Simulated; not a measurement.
# What LDA and CCSD(T) cost for WH4O4ClF

WH4O4ClF (SMILES [OH][W]([OH])([OH])([OH])([F])[Cl]) has 11 atoms, and is taken here as neutral and with spin multiplicity 1. A run at the CCSD(T)/def2-TZVPP level (309 basis functions) needed 13 s, on one NVIDIA H100 GPU and 2 threads of an AMD EPYC 7R13 (Zen 3). Every run below took under a minute.

Neighbour distances: W–Cl 2.42 Å, W–F 1.89 Å, W–O 1.86 to 1.88 Å, O–H 0.96 Å. Single points, computed with an electronic-structure code. Settings: core potential. Hardware for each run: one NVIDIA H100 GPU and 2 threads of an AMD EPYC 7R13 (Zen 3).

| Method | Basis | Energy (hartree) | Correlation energy (hartree) | HOMO–LUMO gap (eV) | Dipole (D) | Wall time | Notes |
| --- | --- | --- | --- | --- | --- | --- | --- |
| LDA | def2-TZVPP (309 functions) | −926.56467 | – | 3.28 | – | 6.5 s |  |
| BLYP-D4 | def2-TZVPP (309 functions) | −930.87544 | – | 3.24 | – | 10 s |  |
| B97M-V | def2-TZVPP (309 functions) | −930.66552 | – | 3.76 | – | 10 s |  |
| r²SCAN-D4 | def2-TZVPP (309 functions) | −930.74942 | – | 3.65 | 1.83 | 11 s | also forces |
| HSE06-D4 | def2-TZVPP (309 functions) | −930.30359 | – | 4.62 | – | 6.5 s |  |
| LC-ωPBE | def2-TZVPP (309 functions) | −930.55915 | – | 10.39 | – | 7.0 s |  |
| PBE0-D4 | def2-TZVPP (309 functions) | −930.32951 | – | 5.40 | – | 9.0 s |  |
| B2PLYP | def2-TZVPP (309 functions) | −930.41356 | – | – | – | 6.0 s | 10 frozen orbitals |
| MP2 | def2-QZVPP (556 functions) | −929.65267 | −2.11346 | – | – | 11 s | 10 frozen orbitals |
| RPA@PBE | def2-TZVPP (309 functions) | −930.23176 | −2.86031 | – | – | 12 s | 10 frozen orbitals |
| CCSD(T) | def2-TZVPP (309 functions) | −929.49854 | −1.99199 | – | – | 13 s | 10 frozen orbitals |

No ratio to LDA/def2-TZVPP is drawn for the higher levels, because of different settings or a GPU on a shared host.

The CCSD(T)/def2-TZVPP run was launched with `dft run in.yaml --threads 2 --pin off --events-out ev --progress --plain --max-ram 32768MiB --backend cuda --devices 0, --max-vram 18GiB`.

Times are wall-clock times, each measured once on a host shared with other jobs, which makes it rough. Other jobs may have used the GPU too. The program was a development build of December 2026, and later builds may differ in speed. Unless noted, its times include a search for a lower state from other starts. The results hold for the settings shown, and need not be converged.
